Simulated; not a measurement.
# Timings for B5SiC: PBE and r²SCAN

The system is a crystal of composition B5SiC. A run at the r²SCAN level (14 atoms, 6×6×6 k mesh) took 63 s, on 1 thread of an Intel Xeon at 2.5 GHz (Skylake/Cascade Lake). Every run below took under five minutes.

Cell: 14 atoms, space group C2/m, edges of 5.256, 5.256 and 5.271 Å, angles of 110.8°, 110.8° and 71.1°, 8.86 Å³ per atom. Single points, computed with an electronic-structure code. Settings: a 6×6×6 k mesh; no spin polarisation. Each run used 1 thread of an Intel Xeon at 2.5 GHz (Skylake/Cascade Lake).

| Method | Basis | Gap (eV) | Pressure (GPa) | Largest force (eV/Å) | Wall time | Notes |
| --- | --- | --- | --- | --- | --- | --- |
| PBE | PAW, 420 eV | 2.47 | – | – | 31 s | started from an earlier run; also analysis of states |
| r²SCAN | PAW, 500 eV | 2.70 | −1.5 | 0.075 | 63 s | also forces and stress |

No ratio is drawn from the two times, since the runs differ in settings.

The r²SCAN run was launched with `dft run input.yaml --threads 1 --pin off --max-ram 2560MiB --backend cpu --events-out ev --progress --plain --runs-dir out`.

Each time is the wall time of a single run on a host shared with other jobs, which makes it rough. The times of the program are those of a development build of December 2026. Gaps are read on the k mesh, which can miss the band edges. Results belong to these settings; their convergence is not shown here.
